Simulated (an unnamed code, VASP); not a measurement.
# The cost of calculations on HfBTe

The system is a crystal of composition HfBTe. A run at the r²SCAN level (6 atoms, 5×5×2 k mesh) needed 14 s in the unnamed code, on 1 thread of an Arm Neoverse V1.

Cell: 6 atoms, space group P4/nmm, edges of 3.432, 3.432 and 11.513 Å, angles of 90°, 22.61 Å³ per atom. Single point with forces, stress, populations and fields on a grid, run with VASP 6.6.1. Settings: plane waves to 520 eV with PAW (B, Hf_pv, Te); a 5×5×3 k mesh; noncollinear spin; PBE+U+SOC (U = 5.19 eV on Hf). Result: pressure 1.4 GPa, largest force 0.610 eV/Å.

The forces show that the atoms are well away from equilibrium.

Another cell: 6 atoms, space group P4/nmm, edges of 3.551, 3.551 and 9.414 Å, angles of 90°, 19.78 Å³ per atom. Single point with forces and stress, run with the unnamed code. Settings: plane waves to 500 eV with PAW; a 5×5×2 k mesh; no spin polarisation. r²SCAN took 14 s on 1 thread of an Arm Neoverse V1. Result: no gap, pressure −3.0 GPa, largest force 2.628 eV/Å.

The forces show that the atoms are well away from equilibrium.

The r²SCAN run was launched with `dft run input.yaml --threads 1 --pin off --max-ram 2560MiB --backend cpu --events-out ev --progress --plain --runs-dir out`.

Each time is the wall time of a single run on a shared host, where other jobs can slow it. The times of the unnamed code are those of a development build of December 2026. The results hold for the settings shown, and need not be converged.
